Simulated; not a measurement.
CH8InNSi: results and run times by method

CH8InNSi (SMILES C[N]([SiH3])[InH2]) has 12 atoms, and is taken here as neutral and with spin multiplicity 1. A run at the CCSD(T)/def2-TZVPP level (266 basis functions) needed 5.2 min, on 4 threads of an Arm Neoverse V1. Every run below took under ten minutes.

Neighbour distances include: In–N 2.04 Å, Si–N 1.72 Å, C–N 1.46 Å, In–H 1.71 Å. Single points, computed with an electronic-structure code. Settings: core potential. Hardware for each run: 4 threads of an Arm Neoverse V1.

Method     Basis                       Energy (hartree)  Correlation energy (hartree)  HOMO–LUMO gap (eV)  Dipole (D)  Wall time  Notes
LDA        def2-TZVPP (266 functions)  −574.98196        –                             3.33                –           1.8 s
BLYP-D4    def2-TZVPP (266 functions)  −577.25386        –                             3.35                –           3.4 s
B97M-V     def2-TZVPP (266 functions)  −577.25867        –                             3.71                –           14 s
r²SCAN-D4  def2-TZVPP (266 functions)  −577.32149        –                             3.88                1.20        7.5 s      also forces
BHLYP-D4   def2-TZVPP (266 functions)  −577.20738        –                             7.01                –           4.8 s
HSE06-D4   def2-TZVPP (266 functions)  −577.08445        –                             4.52                –           4.6 s
PBE0-D4    def2-TZVPP (266 functions)  −577.09906        –                             5.27                –           4.3 s
B2PLYP     def2-TZVPP (266 functions)  −576.91178        –                             –                   –           8.0 s      11 frozen orbitals
MP2        def2-QZVPP (506 functions)  −576.21395        −1.04120                      –                   –           31 s       11 frozen orbitals
RPA@PBE    def2-TZVPP (266 functions)  −576.43774        −1.34581                      –                   –           9.5 s      11 frozen orbitals
CCSD(T)    def2-TZVPP (266 functions)  −576.04482        −0.88789                      –                   –           5.2 min    11 frozen orbitals

At the same numerical settings on the same kind of machine, B2PLYP/def2-TZVPP took about 4.4 times as long as LDA/def2-TZVPP, RPA@PBE/def2-TZVPP about 5.3 times and CCSD(T)/def2-TZVPP about 170 times. No ratio to LDA/def2-TZVPP is drawn for r²SCAN-D4/def2-TZVPP or MP2/def2-QZVPP, since the runs differ in settings.

The CCSD(T)/def2-TZVPP run was launched with:
    dft run in.yaml --threads 4 --pin off --events-out ev --progress --plain --max-ram 10444MiB

Each time is the wall time of a single run on a shared host, where other jobs can slow it. The times of the program are those of a development build of December 2026. Unless noted, its times include a search for a lower state from other starts. The results hold for the settings shown, and need not be converged.
